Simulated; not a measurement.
# The cost of calculations on C5H4O2S

C5H4O2S (SMILES O=Cc1ccoc1S) has 12 atoms, and is taken here as neutral and with spin multiplicity 1. A run at the CCSD(T)/def2-SVP level (136 basis functions) finished in 75 s, on 2 threads of an Intel Xeon at 2.5 GHz (Skylake/Cascade Lake). Every run below took under five minutes.

Neighbour distances include: C–S 1.73 Å, C–O 1.22 to 1.38 Å, C–C 1.36 to 1.45 Å, S–H 1.36 Å. Single points, run with an electronic-structure code. Hardware for each run: 2 threads of an Intel Xeon at 2.5 GHz (Skylake/Cascade Lake).
- MP2 (def2-TZVPP, 315 functions; 12 frozen orbitals): 38 s; energy −740.43960 hartree, correlation energy −1.41604 hartree
- CCSD(T) (def2-SVP, 136 functions; 12 frozen orbitals): 75 s; energy −739.71540 hartree, correlation energy −1.22481 hartree

No cost ratio is given, since the runs differ in settings.

Another geometry was used too. Neighbour distances include: C–S 1.73 Å, C–O 1.21 to 1.36 Å, C–C 1.35 to 1.44 Å, S–H 1.34 Å. Single point, computed with an electronic-structure code. Settings: def2-SVP (136 functions); no search from other starts. r²SCAN-D4 took 5.1 s on 2 threads of an Intel Xeon at 2.5 GHz (Skylake/Cascade Lake). Result: energy −740.95618 hartree, HOMO–LUMO gap 3.48 eV.

The CCSD(T)/def2-SVP run was launched with `dft run input.yaml --threads 2 --pin off --max-ram 5220MiB --events-out events.jsonl --progress --plain --runs-dir runs`.

Each time is the wall time of a single run on a shared host, where other jobs can slow it. The program was a development build of December 2026, and later builds may differ in speed. Unless noted, its times include a search for a lower state from other starts. Results belong to these settings; their convergence is not shown here.
